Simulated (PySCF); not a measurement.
Timings for C2H4AgOS: PBE, PBE0 and more

C2H4AgOS has 9 atoms, and is taken here with a charge of +1 and with spin multiplicity 1. A run at the PBE0-D3(BJ)/def2-TZVP level (194 basis functions) finished in 21 s in PySCF, on 1 thread of an Arm Neoverse N1. Every run below took under a minute.

Neighbour distances include: Ag–O 2.18 Å, C–S 1.75 Å, C–O 1.23 Å, C–C 1.49 Å. Single points, run with PySCF 2.14.0 (with in-house routines). Settings: def2-TZVP (194 functions); density fitting; core potential. Hardware for each run: 1 thread of an Arm Neoverse N1.

Method       Energy (hartree)  HOMO–LUMO gap (eV)  Wall time
OPBE         −699.06746        3.04                34 s
PBE-D3(BJ)   −698.52946        2.66                32 s
M06-L        −698.94905        3.71                56 s
LC-ωPBE      −698.67252        9.92                40 s
PBE0-D3(BJ)  −698.55198        4.84                21 s

On like hardware and at like settings, PBE0-D3(BJ) took about 0.64 times as long as PBE-D3(BJ). A ratio under one can come from fewer iterations or a quieter host. No ratio to PBE-D3(BJ) is drawn for M06-L, since the runs differ in settings.

Each time is the wall time of a single run on a shared host, where other jobs can slow it. Results belong to these settings; their convergence is not shown here.
